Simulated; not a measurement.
# HfN2H4ClF: results and run times by method

HfN2H4ClF (SMILES [NH2][Hf]([NH2])([F])[Cl]) has 9 atoms, and is taken here as neutral and with spin multiplicity 1. A run at the CCSD(T)/def2-TZVPP level (247 basis functions) finished in 4.4 min, on 4 threads of an Arm Neoverse V2. Every run below took under five minutes.

Neighbour distances: Hf–Cl 2.37 Å, Hf–F 1.91 Å, Hf–N 2.02 Å, N–H 1.01 Å. Single points, computed with an electronic-structure code. Settings: core potential. Hardware for each run: 4 threads of an Arm Neoverse V2.

| Method | Basis | Energy (hartree) | Correlation energy (hartree) | HOMO–LUMO gap (eV) | Dipole (D) | Wall time | Notes |
| --- | --- | --- | --- | --- | --- | --- | --- |
| LDA | def2-TZVPP (247 functions) | −717.20235 | – | 4.86 | – | 1.4 s |  |
| revPBE-D4 | def2-TZVPP (247 functions) | −720.26009 | – | 4.98 | – | 2.2 s |  |
| B97M-V | def2-TZVPP (247 functions) | −720.18447 | – | 5.54 | – | 10 s |  |
| r²SCAN-D4 | def2-TZVPP (247 functions) | −720.24596 | – | 5.49 | 3.07 | 6.0 s | also forces |
| HF | def2-TZVPP (247 functions) | −719.41176 | – | – | – | 11 s | scalar-relativistic |
| HSE06-D4 | def2-TZVPP (247 functions) | −719.94684 | – | 6.47 | – | 3.1 s |  |
| PBE0-D4 | def2-TZVPP (247 functions) | −719.96580 | – | 7.26 | – | 2.9 s |  |
| r²SCAN0-D4 | def2-TZVPP (247 functions) | −720.16694 | – | 7.63 | – | 4.9 s |  |
| B2PLYP | def2-TZVPP (247 functions) | −719.98169 | – | – | – | 6.0 s | 8 frozen orbitals |
| MP2 | def2-QZVPP (442 functions) | −719.36654 | −1.31760 | – | – | 15 s | 8 frozen orbitals |
| RPA@PBE | def2-TZVPP (247 functions) | −719.78647 | −1.83626 | – | – | 6.5 s | 8 frozen orbitals |
| CCSD(T) | def2-TZVPP (247 functions) | −719.28882 | −1.26340 | – | – | 4.4 min | 8 frozen orbitals |

At the same numerical settings on the same kind of machine, B2PLYP/def2-TZVPP took about 4.5 times as long as LDA/def2-TZVPP, RPA@PBE/def2-TZVPP about 4.8 times and CCSD(T)/def2-TZVPP about 190 times. No ratio to LDA/def2-TZVPP is drawn for r²SCAN-D4/def2-TZVPP or MP2/def2-QZVPP, since the runs differ in settings.

The CCSD(T)/def2-TZVPP run was launched with `dft run in.yaml --threads 4 --pin off --events-out ev --progress --plain --max-ram 10444MiB`.

Each time is the wall time of a single run on a shared host, where other jobs can slow it. The times of the program are those of a development build of December 2026. Unless noted, its times include a search for a lower state from other starts. The results hold for the settings shown, and need not be converged.
